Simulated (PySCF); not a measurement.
# What ωB97X-D and PBE0 cost for C8H6Se

C8H6Se (SMILES C#Cc1cccc([SeH])c1) has 15 atoms, and is taken here as neutral and with spin multiplicity 1. A run at the PBE0/def2-SVP level (174 basis functions) took 12 s in PySCF, on 1 thread of an Arm Neoverse V2. Every run below took under a minute.

Neighbour distances: C–Se 1.92 Å, C–C 1.20 to 1.42 Å, Se–H 1.45 Å, C–H 1.05 to 1.08 Å. NMR calculation, run with PySCF 2.14.0 (with in-house routines). Settings: pcSseg-1 (207 functions); density fitting; continuum solvent, benzene. ωB97X-D took 42 s on 1 thread of an Arm Neoverse V2. Result: mean C shielding 62.2 ppm, mean H shielding 25.56 ppm, HOMO–LUMO gap 8.62 eV.

The geometry is the same as above. Single point, computed with PySCF 2.14.0 (with in-house routines). Settings: def2-SVP (174 functions); density fitting; continuum solvent, benzene. PBE0 took 12 s on 1 thread of an Arm Neoverse V2. Result: energy −2708.77545 hartree, HOMO–LUMO gap 5.23 eV, dipole 0.41 D.

Times are wall-clock times, each measured once on a host shared with other jobs, which makes it rough. The results hold for the settings shown, and need not be converged.
